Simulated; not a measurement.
# What PBE and CCSD(T) cost for SiH5SO

SiH5SO has 8 atoms, and is taken here with a charge of +1 and with spin multiplicity 1. A run at the CCSD(T)/def2-TZVPP level (185 basis functions) finished in 41 s, on 2 threads of an Arm Neoverse V1. Every run below took under a minute.

Neighbour distances include: Si–S 2.33 Å, Si–O 1.60 Å, S–H 1.35 Å, Si–H 1.47 Å. Single points, computed with an electronic-structure code. Settings: def2-TZVPP (185 functions). Hardware for each run: 2 threads of an Arm Neoverse V1.

| Method | Energy (hartree) | Correlation energy (hartree) | HOMO–LUMO gap (eV) | Wall time | Notes |
| --- | --- | --- | --- | --- | --- |
| PBE-D4 | −765.34372 | – | – | 2.0 s |  |
| r²SCAN-D4 | −765.65723 | – | – | 5.5 s |  |
| B3LYP-D4 | −765.79922 | – | – | 3.1 s |  |
| PBE0-D4 | −765.40721 | – | 8.72 | 3.0 s |  |
| ωB97M-V | −765.67089 | – | – | 10 s |  |
| CCSD(T) | −764.70127 | −0.60095 | – | 41 s | 11 frozen orbitals |

At the same numerical settings on the same kind of machine, r²SCAN-D4 took about 2.7 times as long as PBE-D4, ωB97M-V about 5.0 times and CCSD(T) about 20 times.

The CCSD(T) run was launched with `dft run in.yaml --threads 2 --pin off --events-out ev --progress --plain --max-ram 4352MiB`.

Times are wall-clock times, each measured once on a shared host, where other jobs can slow it. The program was a development build of December 2026, and later builds may differ in speed. Unless noted, its times include a search for a lower state from other starts. The results hold for the settings shown, and need not be converged.
